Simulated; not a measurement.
# What PBE and CCSD(T) cost for CH3S

CH3S has 5 atoms, and is taken here with a charge of +1 and with spin multiplicity 1. A run at the CCSD(T)/def2-TZVPP level (115 basis functions) finished in 3.3 s, on 2 threads of an Arm Neoverse V1. Every run below took under ten seconds.

Neighbour distances: C–S 1.60 Å, S–H 1.35 to 1.38 Å, C–H 1.10 Å. Single points, computed with an electronic-structure code. Settings: def2-TZVPP (115 functions). Hardware for each run: 2 threads of an Arm Neoverse V1.

| Method | Energy (hartree) | Correlation energy (hartree) | HOMO–LUMO gap (eV) | Wall time | Notes |
| --- | --- | --- | --- | --- | --- |
| PBE-D4 | −437.44203 | – | – | 0.65 s |  |
| r²SCAN-D4 | −437.61085 | – | – | 1.4 s |  |
| B3LYP-D4 | −437.68604 | – | – | 0.90 s |  |
| PBE0-D4 | −437.47270 | – | 4.97 | 0.80 s |  |
| ωB97M-V | −437.61249 | – | – | 2.8 s |  |
| CCSD(T) | −437.10082 | −0.37429 | – | 3.3 s | 6 frozen orbitals |

On like hardware and at like settings, ωB97M-V took about 1.9 times as long as r²SCAN-D4, and CCSD(T) about 2.2 times. No ratio to r²SCAN-D4 is drawn for B3LYP-D4 or PBE0-D4, because of a very short run.

The CCSD(T) run was launched with `dft run in.yaml --threads 2 --pin off --events-out ev --progress --plain --max-ram 4352MiB`.

Each time is the wall time of a single run on a host shared with other jobs, which makes it rough. The program was a development build of December 2026, and later builds may differ in speed. Unless noted, its times include a search for a lower state from other starts. The results hold for the settings shown, and need not be converged.
